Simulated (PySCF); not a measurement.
# Timings for AsI3: r²SCAN, B3LYP and more

AsI3 has 4 atoms, and is taken here with a charge of +1 and with spin multiplicity 2. A run at the B3LYP/def2-SVP level (110 basis functions) finished in 69 s in PySCF, on 1 thread of an Arm Neoverse V1.

Neighbour distances: As–I 2.54 Å. Single points, run with PySCF 2.14.0. Settings: def2-SVP (110 functions); unrestricted; core potential. Each run used 1 thread of an Arm Neoverse V1.
- M06-L: 2.8 min; energy −3128.90811 hartree
- r²SCAN: 2.4 min; energy −3128.80620 hartree
- B3LYP: 69 s; energy −3128.77368 hartree
- M06-2X: 3.4 min; energy −3128.20983 hartree
- PBE0: 68 s; energy −3128.21859 hartree

On like hardware and at like settings, PBE0 took about 0.41 times as long as M06-L. A ratio under one can come from fewer iterations or a quieter host.

The B3LYP run was launched with `OMP_NUM_THREADS=1 python calc.py`.

Times are wall-clock times, each measured once on a host shared with other jobs, which makes it rough. Results belong to these settings; their convergence is not shown here.
